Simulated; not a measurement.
# CH4BBrOSn: results and run times by method

CH4BBrOSn (SMILES BrC1O[B]1[SnH3]) has 9 atoms, and is taken here as neutral and with spin multiplicity 1. A run at the CCSD(T)/def2-TZVPP level (247 basis functions) took 6.5 min, on 4 threads of an Arm Neoverse V1.

Neighbour distances include: B–Sn 2.23 Å, C–Br 1.92 Å, C–O 1.46 Å, B–O 1.34 Å. Single points, computed with an electronic-structure code. Settings: core potential. Hardware for each run: 4 threads of an Arm Neoverse V1.

| Method | Basis | Energy (hartree) | Correlation energy (hartree) | HOMO–LUMO gap (eV) | Dipole (D) | Wall time | Notes |
| --- | --- | --- | --- | --- | --- | --- | --- |
| LDA | def2-TZVPP (247 functions) | −2923.97855 | – | 3.77 | – | 1.6 s |  |
| BLYP-D4 | def2-TZVPP (247 functions) | −2929.00381 | – | 3.87 | – | 2.8 s |  |
| B97M-V | def2-TZVPP (247 functions) | −2928.59405 | – | 4.38 | – | 13 s |  |
| r²SCAN-D4 | def2-TZVPP (247 functions) | −2929.05082 | – | 4.30 | 1.76 | 6.5 s | also forces |
| HSE06-D4 | def2-TZVPP (247 functions) | −2928.60634 | – | 5.21 | – | 4.7 s |  |
| LC-ωPBE | def2-TZVPP (247 functions) | −2928.64780 | – | 10.94 | – | 3.5 s |  |
| PBE0-D4 | def2-TZVPP (247 functions) | −2928.61148 | – | 5.98 | – | 4.2 s |  |
| B2PLYP | def2-TZVPP (247 functions) | −2928.35528 | – | – | – | 7.5 s | 16 frozen orbitals |
| MP2 | def2-QZVPP (462 functions) | −2927.24300 | −1.66377 | – | – | 28 s | 16 frozen orbitals |
| RPA@PBE | def2-TZVPP (247 functions) | −2927.13056 | −1.67922 | – | – | 7.5 s | 16 frozen orbitals |
| CCSD(T) | def2-TZVPP (247 functions) | −2926.68547 | −1.16341 | – | – | 6.5 min | 16 frozen orbitals |

On like hardware and at like settings, B2PLYP/def2-TZVPP took about 4.8 times as long as LDA/def2-TZVPP, RPA@PBE/def2-TZVPP about 4.8 times and CCSD(T)/def2-TZVPP about 250 times. No ratio to LDA/def2-TZVPP is drawn for r²SCAN-D4/def2-TZVPP or MP2/def2-QZVPP, since the runs differ in settings.

The CCSD(T)/def2-TZVPP run was launched with `dft run in.yaml --threads 4 --pin off --events-out ev --progress --plain --max-ram 10444MiB`.

Times are wall-clock times, each measured once on a host shared with other jobs, which makes it rough. The times of the program are those of a development build of December 2026. Unless noted, its times include a search for a lower state from other starts. Results belong to these settings; their convergence is not shown here.
